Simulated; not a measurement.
# How long does PBE0 take for Cu3Zn?

Cu3Zn has 4 atoms, and is taken here with a charge of −1 and with spin multiplicity 1. A run at the PBE0-D4/def2-TZVPD level (195 basis functions) needed 8.0 s, on 4 threads of an Intel Xeon at 2.7 GHz. Every run below took under ten seconds.

Neighbour distances: Cu–Zn 2.44 Å, Cu–Cu 2.35 to 2.46 Å. Single points, run with an electronic-structure code. Settings: def2-TZVPD (195 functions); no search from other starts. Hardware for each run: 4 threads of an Intel Xeon at 2.7 GHz.
- PBE-D4 (started from an earlier run): 4.0 s; energy −6700.09112 hartree, HOMO–LUMO gap 0.43 eV
- r²SCAN-D4 (started from an earlier run): 6.5 s; energy −6701.00633 hartree, HOMO–LUMO gap 0.63 eV
- PBE0-D4: 8.0 s; energy −6700.06329 hartree, HOMO–LUMO gap 1.45 eV

No ratio to PBE-D4 is drawn for r²SCAN-D4 or PBE0-D4, because of different settings or a start from an earlier run. The highest filled level lies above zero in at least one run, where the extra charge is then held only by the finite basis.

The PBE0-D4 run was launched with `dft run in.yaml --threads 4 --pin off --events-out ev --progress --plain --max-ram 8704MiB`.

Each time is the wall time of a single run on a shared host, where other jobs can slow it. The program was a development build of December 2026, and later builds may differ in speed. The results hold for the settings shown, and need not be converged.
